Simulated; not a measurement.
# The cost of calculations on C4H4O2Zr

C4H4O2Zr has 11 atoms, and is taken here as neutral and with spin multiplicity 1. A run at the r²SCAN-D4/def2-SVP level (135 basis functions) finished in 3.9 s, on 2 threads of an Arm Neoverse V1. Every run below took under ten seconds.

Neighbour distances include: Zr–O 1.89 to 1.94 Å, Zr–C 2.21 to 2.48 Å, C–O 1.28 Å, C–C 1.21 Å. Single points, computed with an electronic-structure code. Each run used 2 threads of an Arm Neoverse V1.

| Method | Basis | Energy (hartree) | HOMO–LUMO gap (eV) | Wall time | Notes |
| --- | --- | --- | --- | --- | --- |
| r²SCAN-D4 | def2-SVP (135 functions) | −351.89959 | 4.06 | 3.9 s | no search from other starts; core potential |
| HF | STO-3G (61 functions) | −3802.82743 | – | 0.66 s |  |

No ratio is drawn from the two times, since the runs differ in settings.

The r²SCAN-D4/def2-SVP run was launched with `dft run input.yaml --threads 2 --pin off --max-ram 6090MiB --events-out events.jsonl --progress --plain --runs-dir runs`.

Each time is the wall time of a single run on a host shared with other jobs, which makes it rough. The times of the program are those of a development build of December 2026. Unless noted, its times include a search for a lower state from other starts. The results hold for the settings shown, and need not be converged.
